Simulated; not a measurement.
How long does PBE0 take for SnGeNH6Cl?

SnGeNH6Cl (SMILES [NH3+][Sn-]([Cl])[GeH3]) has 10 atoms, and is taken here as neutral and with spin multiplicity 3, which need not be its ground state. A run at the PBE0/def2-TZVPD level (247 basis functions) needed 20 s, on 2 threads of an Intel Xeon 6975P-C (Granite Rapids). Every run below took under a minute.

Neighbour distances include: Sn–Ge 2.71 Å, Sn–Cl 2.47 Å, Sn–N 2.41 Å, Ge–H 1.54 to 1.56 Å. Single point, computed with an electronic-structure code. Settings: def2-TZVPD (247 functions); unrestricted; core potential. PBE0 took 20 s on 2 threads of an Intel Xeon 6975P-C (Granite Rapids). Result: energy −2809.40944 hartree.

Another geometry was used too. Neighbour distances include: Sn–Ge 2.69 Å, Sn–Cl 2.37 Å, Sn–N 2.53 Å, Ge–H 1.52 to 1.53 Å. Single point, run with an electronic-structure code. Settings: def2-SVP (120 functions); unrestricted; no search from other starts; core potential. r²SCAN-D4 took 4.2 s on 2 threads of an Intel Xeon 6975P-C (Granite Rapids). Result: energy −2809.39177 hartree.

The PBE0/def2-TZVPD run was launched with:
    dft run input.yaml --threads 2 --pin off --max-ram 4350MiB --events-out events.jsonl --progress --plain --runs-dir runs

Each time is the wall time of a single run on a shared host, where other jobs can slow it. The times of the program are those of a development build of December 2026. Unless noted, its times include a search for a lower state from other starts. The results hold for the settings shown, and need not be converged.
